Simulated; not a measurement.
# CH4BClF2O at 6 levels of theory: results, times and hardware

CH4BClF2O (SMILES CO.FB(F)Cl) has 10 atoms, and is taken here as neutral and with spin multiplicity 1. A run at the B3LYP/aug-pcseg-1 level (178 basis functions) needed 8.1 s, on 1 thread of an Intel Xeon at 2.7 GHz.

Neighbour distances include: B–Cl 1.74 Å, B–F 1.31 Å, C–O 1.41 Å, O–H 0.96 Å. No bond of normal length joins BClF2 and CH4O, which come within 2.44 Å. Single points, computed with an electronic-structure code. Settings: aug-pcseg-1 (178 functions). Each one ran with 1 thread of an Intel Xeon at 2.7 GHz.
- PBE-D4: 5.7 s; energy −800.00751 hartree
- RPBE-D3(BJ): 6.0 s; energy −800.50280 hartree
- HF: 3.3 s; energy −798.16490 hartree
- B3LYP: 8.1 s; energy −800.57699 hartree
- ωB97M-V: 21 s; energy −800.41124 hartree
- ωB97X: 18 s; energy −800.46760 hartree

At the same numerical settings on the same kind of machine, ωB97M-V took about 3.7 times as long as PBE-D4.

The B3LYP run was launched with `dft run run.yaml --threads 1 --pin off --max-ram 2610MiB --events-out events.jsonl --progress --plain --runs-dir runs`.

Each time is the wall time of a single run on a host shared with other jobs, which makes it rough. The program was a development build of December 2026, and later builds may differ in speed. Unless noted, its times include a search for a lower state from other starts. Results belong to these settings; their convergence is not shown here.
